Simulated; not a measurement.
# CH6B at 12 levels of theory: results, times and hardware

CH6B has 8 atoms, and is taken here as neutral and with spin multiplicity 2. A run at the CCSDT(Q)/cc-pVDZ level (58 basis functions) needed 6.0 s, on one NVIDIA H100 GPU and 2 threads of an AMD EPYC 7R13 (Zen 3). Every run below took under a minute.

Neighbour distances: C–H 1.08 Å, B–H 1.19 to 1.28 Å. No bond of normal length joins BH3 and CH3, which come within 1.63 Å. The geometry need not be a minimum. Single points, run with an electronic-structure code. Settings: cc-pVDZ (58 functions).

| Method | Energy (hartree) | Correlation energy (hartree) | Wall time | Hardware | Notes |
| --- | --- | --- | --- | --- | --- |
| PBE | −66.29574 | – | 2.0 s | 1 thread, AMD EPYC 7R13 (Zen 3) | unrestricted |
| B97M-V | −66.42081 | – | 6.5 s | 1 thread, AMD EPYC 7R13 (Zen 3) | unrestricted |
| r²SCAN | −66.36810 | – | 3.4 s | 1 thread, AMD EPYC 7R13 (Zen 3) | unrestricted |
| HF | −65.91779 | – | 0.34 s | 1 thread, AMD EPYC 7R13 (Zen 3) | unrestricted |
| B3LYP | −66.42870 | – | 1.1 s | 1 thread, AMD EPYC 7R13 (Zen 3) | unrestricted |
| PBE0 | −66.32070 | – | 0.97 s | 1 thread, AMD EPYC 7R13 (Zen 3) | unrestricted |
| ωB97M-V | −66.34610 | – | 3.6 s | 1 thread, AMD EPYC 7R13 (Zen 3) | unrestricted |
| B2PLYP | −66.32368 | – | 1.3 s | 1 thread, AMD EPYC 7R13 (Zen 3) | 2 frozen orbitals; unrestricted |
| RPA@PBE | −66.35796 | −0.45707 | 3.3 s | 1 thread, AMD EPYC 7R13 (Zen 3) | 2 frozen orbitals; unrestricted |
| SC-NEVPT2(9,9) | −66.15133 | – | 10 s | 1 × NVIDIA H100 + 2 threads, AMD EPYC 7R13 (Zen 3) | frozen core; restricted open-shell |
| CCSD(T) | −66.19968 | −0.28190 | 3.3 s | 1 thread, AMD EPYC 7R13 (Zen 3) | 2 frozen orbitals; unrestricted |
| CCSDT(Q) | −66.20083 | −0.28304 | 6.0 s | 1 × NVIDIA H100 + 2 threads, AMD EPYC 7R13 (Zen 3) | 2 frozen orbitals; unrestricted |

No ratio to PBE is drawn for the higher levels, because of different hardware or settings or searches for a lower state. CCSDT(Q) lies 1.15 millihartree below CCSD(T).

The CCSDT(Q) run was launched with `dft run in.yaml --threads 2 --pin off --events-out ev --progress --plain --max-ram 15360MiB --backend cuda --devices 0, --max-vram 18GiB`.

Times are wall-clock times, each measured once on a shared host, where other jobs can slow it. Other jobs may have used the GPU too. The times of the program are those of a development build of December 2026. Unless noted, its times include a search for a lower state from other starts. The results hold for the settings shown, and need not be converged.
